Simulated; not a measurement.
# C4H8Ge at 3 levels of theory: results, times and hardware

C4H8Ge has 13 atoms, and is taken here as neutral and with spin multiplicity 3, which need not be its ground state. A run at the PBE0-D4/def2-TZVP level (220 basis functions) needed 12 s, on 2 threads of an AMD EPYC 7R13 (Zen 3). Every run below took under a minute.

Neighbour distances: Ge–C 1.96 Å, C–C 1.35 Å, Ge–H 1.56 Å, C–H 1.10 to 1.11 Å. Single points, computed with an electronic-structure code. Settings: def2-TZVP (220 functions); unrestricted; no search from other starts. Each run used 2 threads of an AMD EPYC 7R13 (Zen 3).
- PBE-D4 (started from an earlier run): 4.9 s; energy −2233.55378 hartree
- r²SCAN-D4 (started from an earlier run): 12 s; energy −2233.98470 hartree
- PBE0-D4: 12 s; energy −2233.63392 hartree

No ratio to PBE-D4 is drawn for r²SCAN-D4 or PBE0-D4, because of different settings or a start from an earlier run.

The PBE0-D4 run was launched with `dft run in.yaml --threads 2 --pin off --events-out ev --progress --plain --max-ram 32768MiB --backend cpu`.

Times are wall-clock times, each measured once on a shared host, where other jobs can slow it. The times of the program are those of a development build of December 2026. Results belong to these settings; their convergence is not shown here.
